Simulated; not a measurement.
# What PBE and CCSD(T) cost for CH2NSi

CH2NSi (SMILES [NH-]C#[SiH]) has 5 atoms, and is taken here with a charge of −1 and with spin multiplicity 1. A run at the CCSD(T)/def2-TZVPPD level (156 basis functions) finished in 14 s, on 2 threads of an Arm Neoverse V2. Every run below took under a minute.

Neighbour distances: Si–C 1.75 Å, C–N 1.25 Å, Si–H 1.54 Å, N–H 1.03 Å. Single points, computed with an electronic-structure code. Settings: def2-TZVPPD (156 functions). Each one ran with 2 threads of an Arm Neoverse V2.
- PBE-D4: 1.8 s; energy −383.30190 hartree
- r²SCAN-D4: 2.6 s; energy −383.47448 hartree
- B3LYP-D4: 1.7 s; energy −383.58453 hartree
- PBE0-D4: 1.7 s; energy −383.32008 hartree, HOMO–LUMO gap 4.02 eV
- ωB97M-V: 6.0 s; energy −383.49641 hartree
- CCSD(T) (7 frozen orbitals): 14 s; energy −382.91299 hartree, correlation energy −0.53569 hartree

At the same numerical settings on the same kind of machine, r²SCAN-D4 took about 1.5 times as long as PBE-D4, ωB97M-V about 3.4 times and CCSD(T) about 8.0 times. The highest filled level lies above zero in at least one run, where the extra charge is then held only by the finite basis.

The CCSD(T) run was launched with `dft run in.yaml --threads 2 --pin off --events-out ev --progress --plain --max-ram 4352MiB`.

Times are wall-clock times, each measured once on a host shared with other jobs, which makes it rough. The times of the program are those of a development build of December 2026. Unless noted, its times include a search for a lower state from other starts. Results belong to these settings; their convergence is not shown here.
